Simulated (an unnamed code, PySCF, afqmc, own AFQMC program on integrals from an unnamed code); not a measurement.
B2 at 16 levels of theory: results, times and hardware

B2 has 2 atoms, and is taken here as neutral and with spin multiplicity 3, which need not be its ground state. A run at the CCSD(T)/cc-pVTZ level (60 basis functions) needed 7.0 s in the unnamed code, on 1 thread of an Arm Neoverse V1.

Neighbour distances: B–B 1.43 Å. The geometry need not be a minimum. Single points, run with the unnamed code. Each run used 1 thread of an Arm Neoverse V1.

Method         Basis                      Energy (hartree)  Correlation energy (hartree)  Wall time  Notes
LDA            cc-pVTZ (60 functions)     −48.83526         –                             2.5 s      unrestricted
PBE            cc-pVTZ (60 functions)     −49.33370         –                             6.0 s      unrestricted
r²SCAN         cc-pVTZ (60 functions)     −49.39141         –                             9.0 s      unrestricted
HF             cc-pVTZ (60 functions)     −49.14533         –                             0.69 s     unrestricted
B3LYP          cc-pVTZ (60 functions)     −49.42050         –                             3.4 s      unrestricted
PBE0           cc-pVTZ (60 functions)     −49.34448         –                             3.0 s      unrestricted
ωB97M-V        cc-pVTZ (60 functions)     −49.38464         –                             10 s       unrestricted
B2PLYP         cc-pVTZ (60 functions)     −49.35838         –                             3.9 s      2 frozen orbitals; unrestricted
MP2            def2-mTZVP (38 functions)  −49.22068         −0.07818                      0.73 s     2 frozen orbitals; unrestricted; density fitting; also forces
RPA@PBE        cc-pVTZ (60 functions)     −49.37380         −0.25198                      7.5 s      2 frozen orbitals; unrestricted
MRCISD+Q(4,4)  cc-pVTZ (60 functions)     −49.27887         –                             1.7 s      frozen core; restricted open-shell
CCSD(T)        cc-pVTZ (60 functions)     −49.27739         −0.13206                      7.0 s      2 frozen orbitals; unrestricted
full CI        cc-pVDZ (28 functions)     −49.25316         –                             20 s       2 frozen orbitals; restricted open-shell

No ratio to PBE/cc-pVTZ is drawn for the higher levels, because of different settings or searches for a lower state. ⟨S²⟩ of the unrestricted determinant reaches 2.94, against 2.00 for a pure spin state. The T1 diagnostic reaches 0.053, so coupled cluster is less dependable here than usual.

Another geometry was used too. Neighbour distances: B–B 1.41 Å. Single points, computed with PySCF 2.14.0. Settings: 6-31G (18 functions); unrestricted. Each one ran with 1 thread of an Arm Neoverse V2.

Method   Energy (hartree)  Correlation energy (hartree)  Notes
PBE      −49.29163         –
r²SCAN   −49.33336         –
B3LYP    −49.37171         –
B2PLYP   −49.29922         –                             2 frozen orbitals
MP2      −49.14534         −0.11617                      2 frozen orbitals
CISD     −49.17172         −0.14255                      2 frozen orbitals
CCSD(T)  −49.18875         −0.15957                      2 frozen orbitals
CCSDT    −49.18929         −0.16012                      2 frozen orbitals

No ratio to PBE is drawn for the higher levels, because of a very short run. CCSDT lies 0.54 millihartree below CCSD(T).

Another geometry was used too. Neighbour distances: B–B 1.62 Å. Single points, computed with the unnamed code. Settings: unrestricted.

Method   Basis                       Energy (hartree)  Correlation energy (hartree)  Dipole (D)  Wall time  Hardware                                            Notes
PBE      aug-cc-pVDZ (46 functions)  −49.34031         –                             –           2.5 s      1 thread, AMD EPYC 7R13 (Zen 3)
r²SCAN   aug-cc-pVTZ (92 functions)  −49.40090         –                             0.24        13 s       1 × NVIDIA H100 + 2 threads, AMD EPYC 7R13 (Zen 3)  also forces
PBE0     aug-cc-pVTZ (92 functions)  −49.35332         –                             0.15        13 s       1 × NVIDIA H100 + 2 threads, AMD EPYC 7R13 (Zen 3)  also forces
B2PLYP   aug-cc-pVTZ (92 functions)  −49.36793         –                             –           15 s       1 × NVIDIA H100 + 2 threads, AMD EPYC 7R13 (Zen 3)  2 frozen orbitals
RPA@PBE  aug-cc-pVTZ (92 functions)  −49.39435         −0.27824                      –           16 s       1 × NVIDIA H100 + 2 threads, AMD EPYC 7R13 (Zen 3)  2 frozen orbitals

No ratio to PBE/aug-cc-pVDZ is drawn for the higher levels, since the runs differ in hardware and settings. ⟨S²⟩ of the unrestricted determinant reaches 2.76, against 2.00 for a pure spin state.

Another geometry was used too. Neighbour distances: B–B 1.64 Å. Single point, run with afqmc (an in-house AFQMC program). Settings: cc-pVDZ (28 functions); restricted open-shell; 6 correlated electrons; integrals made beforehand. AFQMC/HF (phaseless, with the HF trial state; statistical error 0.98 millihartree) on one NVIDIA H100 GPU and 2 threads of an AMD EPYC 7R13 (Zen 3). Result: energy −49.24865 hartree.

The CCSD(T)/cc-pVTZ run was launched with:
    dft run in.yaml --threads 1 --pin off --events-out ev --progress --plain --max-ram 2393MiB

Each time is the wall time of a single run on a host shared with other jobs, which makes it rough. Other jobs may have used the GPU too. The times of the unnamed code are those of a development build of December 2026. Unless noted, its times include a search for a lower state from other starts. Results belong to these settings; their convergence is not shown here.
